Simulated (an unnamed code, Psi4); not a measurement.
# The cost of calculations on GeH4S3

GeH4S3 (SMILES [SH][GeH]([SH])[SH]) has 8 atoms, and is taken here as neutral and with spin multiplicity 1. A run at the CCSD(T)/def2-TZVPP level (230 basis functions) needed 84 s in the unnamed code, on 4 threads of an Arm Neoverse V2.

Neighbour distances: Ge–S 2.21 to 2.22 Å, Ge–H 1.54 Å, S–H 1.34 Å. Single points, run with the unnamed code. Each run used 4 threads of an Arm Neoverse V2.

| Method | Basis | Energy (hartree) | Correlation energy (hartree) | HOMO–LUMO gap (eV) | Dipole (D) | Wall time | Notes |
| --- | --- | --- | --- | --- | --- | --- | --- |
| LDA | def2-TZVPP (230 functions) | −3266.81407 | – | 4.34 | – | 1.0 s |  |
| revPBE-D4 | def2-TZVPP (230 functions) | −3273.75163 | – | 4.51 | – | 1.6 s |  |
| B97M-V | def2-TZVPP (230 functions) | −3273.41778 | – | 5.12 | – | 7.0 s |  |
| r²SCAN-D4 | def2-TZVPP (230 functions) | −3274.02100 | – | 4.99 | 1.18 | 3.7 s | also forces |
| HSE06-D4 | def2-TZVPP (230 functions) | −3273.41588 | – | 5.85 | – | 3.0 s |  |
| LC-ωPBE | def2-TZVPP (230 functions) | −3273.49093 | – | 11.55 | – | 2.2 s |  |
| PBE0-D4 | def2-TZVPP (230 functions) | −3273.43788 | – | 6.62 | – | 2.7 s |  |
| PBE-QIDH | def2-TZVPP (230 functions) | −3272.84750 | – | – | – | 4.2 s | 24 frozen orbitals |
| MP2 | def2-QZVPP (419 functions) | −3271.58791 | −1.09866 | – | – | 14 s | 24 frozen orbitals |
| RPA@PBE | def2-TZVPP (230 functions) | −3271.65357 | −1.30912 | – | – | 3.2 s | 24 frozen orbitals |
| CCSD(T) | def2-TZVPP (230 functions) | −3271.29230 | −0.87852 | – | – | 84 s | 24 frozen orbitals |

At the same numerical settings on the same kind of machine, PBE-QIDH/def2-TZVPP took about 4.2 times as long as LDA/def2-TZVPP, RPA@PBE/def2-TZVPP about 3.2 times and CCSD(T)/def2-TZVPP about 84 times. No ratio to LDA/def2-TZVPP is drawn for r²SCAN-D4/def2-TZVPP or MP2/def2-QZVPP, since the runs differ in settings.

Neighbour distances at the start: Ge–S 2.23 to 2.25 Å, Ge–H 1.54 Å, S–H 1.32 to 1.33 Å. Geometry optimisation, run with the unnamed code. Settings: def2-TZVP (183 functions). PBE0-D4 took 52 s on one NVIDIA H100 GPU and 2 threads of an AMD EPYC 7R13 (Zen 3). Result: energy −3273.43572 hartree, dipole 1.22 D.

Another geometry was used too. Neighbour distances: Ge–S 2.21 Å, Ge–H 1.54 Å, S–H 1.34 to 1.35 Å. Single points, run with Psi4 1.11. Settings: density fitting. Each run used 2 threads of an Intel Xeon Platinum 8259CL (Cascade Lake).

| Method | Basis | Energy (hartree) | Correlation energy (hartree) | HOMO–LUMO gap (eV) | Dipole (D) | Notes |
| --- | --- | --- | --- | --- | --- | --- |
| PBE-D4 | def2-TZVPP (230 functions) | −3273.28353 | – | 4.62 | 2.07 |  |
| r²SCAN-D4 | def2-TZVPP (230 functions) | −3274.01967 | – | 5.16 | 2.19 |  |
| B3LYP-D4 | def2-TZVPP (230 functions) | −3274.22023 | – | 6.25 | 2.12 |  |
| MP2 | def2-QZVPP (419 functions) | −3271.58634 | −1.09780 | – | – | 24 frozen orbitals; density fitting for correlation |
| CCSD(T) | def2-TZVPP (230 functions) | −3271.29230 | −0.87926 | – | – | 24 frozen orbitals; density fitting for correlation |

No ratio to PBE-D4/def2-TZVPP is drawn for the higher levels, since the runs differ in settings.

The CCSD(T)/def2-TZVPP (unnamed code) run was launched with `dft run in.yaml --threads 4 --pin off --events-out ev --progress --plain --max-ram 10444MiB`.

Times are wall-clock times, each measured once on a shared host, where other jobs can slow it. Other jobs may have used the GPU too. The unnamed code was a development build of December 2026, and later builds may differ in speed. Unless noted, its times include a search for a lower state from other starts. The results hold for the settings shown, and need not be converged.
